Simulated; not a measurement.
# The cost of calculations on Si2SbH7

Si2SbH7 (SMILES [SiH2]=[SbH].[SiH4]) has 10 atoms, and is taken here as neutral and with spin multiplicity 1. A run at the r²SCAN-D4/def2-SVP level (97 basis functions) finished in 1.6 s, on 1 thread of an Intel Xeon 6975P-C (Granite Rapids). Every run below took under ten seconds.

Neighbour distances: Si–Sb 2.39 Å, Sb–H 1.70 Å, Si–H 1.46 Å. No bond of normal length joins SiSbH3 and SiH4, which come within 2.83 Å. Single points, run with an electronic-structure code. Hardware for each run: 1 thread of an Intel Xeon 6975P-C (Granite Rapids).
- r²SCAN-D4 (def2-SVP, 97 functions; no search from other starts; core potential): 1.6 s; energy −823.23039 hartree, HOMO–LUMO gap 2.65 eV
- HF (STO-3G, 52 functions): 0.38 s; energy −6826.56049 hartree

No cost ratio is given, since the runs differ in settings.

The r²SCAN-D4/def2-SVP run was launched with `dft run input.yaml --threads 1 --pin off --max-ram 2610MiB --events-out events.jsonl --progress --plain --runs-dir runs`.

Each time is the wall time of a single run on a shared host, where other jobs can slow it. The program was a development build of December 2026, and later builds may differ in speed. Unless noted, its times include a search for a lower state from other starts. Results belong to these settings; their convergence is not shown here.
